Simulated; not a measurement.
# The cost of calculations on AlBGeH

AlBGeH has 4 atoms, and is taken here as neutral and with spin multiplicity 6, which need not be its ground state. A run at the CCSDT(Q)/cc-pVDZ level (64 basis functions) needed 77 s, on 1 thread of an Intel Xeon at 2.6 GHz. Every run below took under five minutes.

Neighbour distances: Al–Ge 2.45 Å, B–Ge 2.07 Å, Al–B 2.20 Å, Al–H 1.59 Å. Single points, run with an electronic-structure code. Settings: cc-pVDZ (64 functions). Hardware for each run: 1 thread of an Intel Xeon at 2.6 GHz.

| Method | Energy (hartree) | Correlation energy (hartree) | Wall time | Notes |
| --- | --- | --- | --- | --- |
| PBE | −2344.08639 | – | 11 s | unrestricted |
| r²SCAN | −2344.52823 | – | 26 s | unrestricted |
| HF | −2342.29670 | – | 6.5 s | unrestricted |
| B3LYP | −2344.63296 | – | 13 s | unrestricted |
| PBE0 | −2344.16703 | – | 8.0 s | unrestricted |
| ωB97M-V | −2344.41800 | – | 21 s | unrestricted |
| B2PLYP | −2343.99451 | – | 7.0 s | 20 frozen orbitals; unrestricted |
| MP2 | −2359.96421 | −0.15216 | 8.5 s | 20 frozen orbitals; restricted open-shell; scalar-relativistic |
| RPA@PBE | −2342.59736 | −0.34356 | 15 s | 20 frozen orbitals; unrestricted |
| SC-NEVPT2(11,11) | −2342.44829 | – | 37 s | frozen core; restricted open-shell |
| CCSD | −2342.48355 | −0.18685 | 32 s | 20 frozen orbitals; unrestricted |
| CCSD(T) | −2342.49129 | −0.19459 | 27 s | 20 frozen orbitals; unrestricted |
| CCSDT(Q) | −2342.49450 | −0.19780 | 77 s | 20 frozen orbitals; unrestricted |

No ratio to PBE is drawn for the higher levels, because of different settings or searches for a lower state. CCSDT(Q) lies 3.21 millihartree below CCSD(T). The T1 diagnostic reaches 0.077, so coupled cluster is less dependable here than usual.

The CCSDT(Q) run was launched with `dft run in.yaml --threads 1 --pin off --events-out ev --progress --plain --max-ram 2393MiB`.

Each time is the wall time of a single run on a shared host, where other jobs can slow it. The program was a development build of December 2026, and later builds may differ in speed. Unless noted, its times include a search for a lower state from other starts. The results hold for the settings shown, and need not be converged.
